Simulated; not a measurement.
# CH4AlMg at 3 levels of theory: results, times and hardware

CH4AlMg (SMILES [Mg][CH2][AlH2]) has 7 atoms, and is taken here as neutral and with spin multiplicity 2. A run at the CCSD(T)/def2-SVP level (70 basis functions) took 8.1 s, on 1 thread of an Arm Neoverse V1. Every run below took under ten seconds.

Neighbour distances: Al–C 1.92 Å, Mg–C 2.15 Å, Al–H 1.60 Å, C–H 1.10 Å. Single points, computed with an electronic-structure code. Settings: unrestricted. Each one ran with 1 thread of an Arm Neoverse V1.

| Method | Basis | Energy (hartree) | Correlation energy (hartree) | Dipole (D) | Wall time | Notes |
| --- | --- | --- | --- | --- | --- | --- |
| PBE0 | def2-TZVPD (151 functions) | −482.72042 | – | 2.26 | 9.6 s | also forces |
| MP2 | def2-TZVPP (161 functions) | −482.15678 | −0.44610 | – | 4.5 s | 7 frozen orbitals |
| CCSD(T) | def2-SVP (70 functions) | −481.78756 | −0.27692 | – | 8.1 s | 7 frozen orbitals |

No ratio to PBE0/def2-TZVPD is drawn for MP2/def2-TZVPP or CCSD(T)/def2-SVP, since the runs differ in settings.

The CCSD(T)/def2-SVP run was launched with `dft run input.yaml --threads 1 --pin off --max-ram 2610MiB --events-out events.jsonl --progress --plain --runs-dir runs`.

Each time is the wall time of a single run on a host shared with other jobs, which makes it rough. The times of the program are those of a development build of December 2026. Unless noted, its times include a search for a lower state from other starts. Results belong to these settings; their convergence is not shown here.
